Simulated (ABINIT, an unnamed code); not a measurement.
# Timings for TiCl2: r²SCAN

The system is a crystal of composition TiCl2. A relaxation of cell and atoms at the r²SCAN level (6 atoms, 6×6×3 k mesh) finished in 10 min in the unnamed code, on 2 threads of an Arm Neoverse V1, building on an earlier run.

Starting cell: 6 atoms, space group R-3m, edges of 3.680, 3.680 and 12.611 Å, angles of 107°, 107° and 60°, 23.21 Å³ per atom. Relaxation of cell and atoms, computed with the unnamed code. Further output: DOS, Bader charges, populations and fields on a grid. Settings: plane waves to 500 eV with PAW; a 6×6×3 k mesh; spin-polarised; symmetry off; started from an earlier run. r²SCAN took 10 min on 2 threads of an Arm Neoverse V1. Result: relaxed volume 26.21 Å³/atom, gap 0.51 eV, net moment 4.00 μB.

Another cell: 3 atoms, space group R-3m, edges of 6.348 Å, angles of 36°, 26.35 Å³ per atom. Single point with forces and stress, computed with ABINIT 10.8.3 (patched build). Settings: plane waves to 1143 eV with PseudoDojo NC SR LDA v0.4 stringent; a 6×6×6 k mesh; no spin polarisation. Result: no gap, pressure −12.6 GPa, largest force 1.155 eV/Å.

The forces show that the atoms are well away from equilibrium.

The r²SCAN run was launched with `dft run input.yaml --threads 2 --pin off --max-ram 4096MiB --backend cpu --events-out ev --progress --plain --runs-dir out`.

Times are wall-clock times, each measured once on a shared host, where other jobs can slow it. The unnamed code was a development build of December 2026, and later builds may differ in speed. Gaps are read on the k mesh, which can miss the band edges. The results hold for the settings shown, and need not be converged.
